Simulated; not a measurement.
What PBEsol and HSE06 cost for ZnAl48O72

The system is a supercell of composition ZnAl48O72 with a charge of −1 per cell. A run at the HSE06 level (121 atoms, 1×1×1 shifted k mesh) needed 73 s, on one NVIDIA GB300 GPU and 8 threads of an Arm Neoverse V2.

Cell: 121 atoms, edges of 9.548, 9.548 and 13.014 Å, angles of 90°, 90° and 120°, 8.49 Å³ per atom. Single point with forces, populations and analysis of states, run with an electronic-structure code. Settings: plane waves to 420 eV with PAW; a 1×1×1 shifted k mesh; spin-polarised; symmetry off. HSE06 took 73 s on one NVIDIA GB300 GPU and 8 threads of an Arm Neoverse V2. Result: gap 1.80 eV, largest force 0.357 eV/Å, net moment 1.00 μB.

Starting cell: 121 atoms, edges of 9.548, 9.548 and 13.014 Å, angles of 90°, 90° and 120°, 8.49 Å³ per atom. Its atoms' positions may differ from those above. Relaxation of the atoms, run with an electronic-structure code. Further output: populations. Settings: plane waves to 420 eV with PAW; a 1×1×1 shifted k mesh; spin-polarised; symmetry off. PBEsol took 33 s on one NVIDIA GB300 GPU and 8 threads of an Arm Neoverse V2. Result: gap 0.62 eV, net moment 1.00 μB.

The HSE06 run was launched with:
    dft run in.yaml --threads 8 --pin off --max-ram 118750MiB --runs-dir r --events-out ev --progress --plain --backend cuda --devices 0,

Each time is the wall time of a single run on a shared host, where other jobs can slow it. Other jobs may have used the GPU too. The program was a development build of December 2026, and later builds may differ in speed. With spin, its times can include a search for a lower state. Gaps lie between the cell's highest filled and lowest empty level on the k mesh. The 1×1×1 mesh is coarse, and a denser one would cost more. Results belong to these settings; their convergence is not shown here.
